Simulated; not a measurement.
# TiH4S4: results and run times by method

TiH4S4 (SMILES [SH][Ti]([SH])([SH])[SH]) has 9 atoms, and is taken here as neutral and with spin multiplicity 1. A run at the CCSD(T)/def2-TZVPP level (288 basis functions) took 6.0 s, on one NVIDIA H100 GPU and 2 threads of an AMD EPYC 7R13 (Zen 3). Every run below took under ten seconds.

Neighbour distances: Ti–S 2.27 to 2.28 Å, S–H 1.35 Å. Single points, computed with an electronic-structure code. Each run used one NVIDIA H100 GPU and 2 threads of an AMD EPYC 7R13 (Zen 3).

| Method | Basis | Energy (hartree) | Correlation energy (hartree) | HOMO–LUMO gap (eV) | Dipole (D) | Wall time | Notes |
| --- | --- | --- | --- | --- | --- | --- | --- |
| LDA | def2-TZVPP (288 functions) | −2437.34831 | – | 2.73 | – | 4.5 s |  |
| BLYP-D4 | def2-TZVPP (288 functions) | −2444.91919 | – | 2.76 | – | 4.2 s |  |
| B97M-V | def2-TZVPP (288 functions) | −2444.25338 | – | 3.23 | – | 8.5 s |  |
| r²SCAN-D4 | def2-TZVPP (288 functions) | −2444.74225 | – | 3.15 | 1.41 | 6.0 s | also forces |
| HSE06-D4 | def2-TZVPP (288 functions) | −2444.07049 | – | 4.11 | – | 7.0 s |  |
| PBE0-D4 | def2-TZVPP (288 functions) | −2444.10848 | – | 4.89 | – | 5.5 s |  |
| ωB97X-V | def2-TZVPP (288 functions) | −2444.47596 | – | 9.26 | – | 7.0 s |  |
| B2PLYP | def2-TZVPP (288 functions) | −2444.19476 | – | – | – | 3.9 s | 25 frozen orbitals |
| MP2 | def2-QZVPP (493 functions) | −2442.37769 | −1.27704 | – | – | 4.6 s | 25 frozen orbitals |
| RPA@PBE | def2-TZVPP (288 functions) | −2442.84317 | −1.92219 | – | – | 6.0 s | 25 frozen orbitals |
| CCSD(T) | def2-TZVPP (288 functions) | −2442.34084 | −1.29985 | – | – | 6.0 s | 25 frozen orbitals |

No ratio to LDA/def2-TZVPP is drawn for the higher levels, because of different settings or a GPU on a shared host.

The CCSD(T)/def2-TZVPP run was launched with `dft run in.yaml --threads 2 --pin off --events-out ev --progress --plain --max-ram 22528MiB --backend cuda --devices 0, --max-vram 18GiB`.

Each time is the wall time of a single run on a host shared with other jobs, which makes it rough. Other jobs may have used the GPU too. The times of the program are those of a development build of December 2026. Unless noted, its times include a search for a lower state from other starts. The results hold for the settings shown, and need not be converged.
